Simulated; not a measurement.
# How long does CCSD(T) take for BSiNH7?

BSiNH7 has 10 atoms, and is taken here with a charge of +1 and with spin multiplicity 1. A run at the CCSD(T)/def2-TZVPP level (202 basis functions) finished in 46 s, on 2 threads of an Arm Neoverse V2. Every run below took under a minute.

Neighbour distances include: Si–N 1.64 Å, B–Si 2.03 Å, Si–H 1.46 to 1.63 Å, N–H 1.01 Å. Single points, computed with an electronic-structure code. Settings: def2-TZVPP (202 functions). Each one ran with 2 threads of an Arm Neoverse V2.
- PBE-D4: 2.1 s; energy −372.79871 hartree
- r²SCAN-D4: 4.2 s; energy −372.98994 hartree
- B3LYP-D4: 2.5 s; energy −373.10593 hartree
- PBE0-D4: 2.6 s; energy −372.84192 hartree, HOMO–LUMO gap 7.64 eV
- ωB97M-V: 9.0 s; energy −372.98868 hartree
- CCSD(T) (7 frozen orbitals): 46 s; energy −372.43631 hartree, correlation energy −0.51703 hartree

On like hardware and at like settings, r²SCAN-D4 took about 2.0 times as long as PBE-D4, ωB97M-V about 4.2 times and CCSD(T) about 21 times.

The CCSD(T) run was launched with `dft run in.yaml --threads 2 --pin off --events-out ev --progress --plain --max-ram 4352MiB`.

Each time is the wall time of a single run on a shared host, where other jobs can slow it. The times of the program are those of a development build of December 2026. Unless noted, its times include a search for a lower state from other starts. The results hold for the settings shown, and need not be converged.
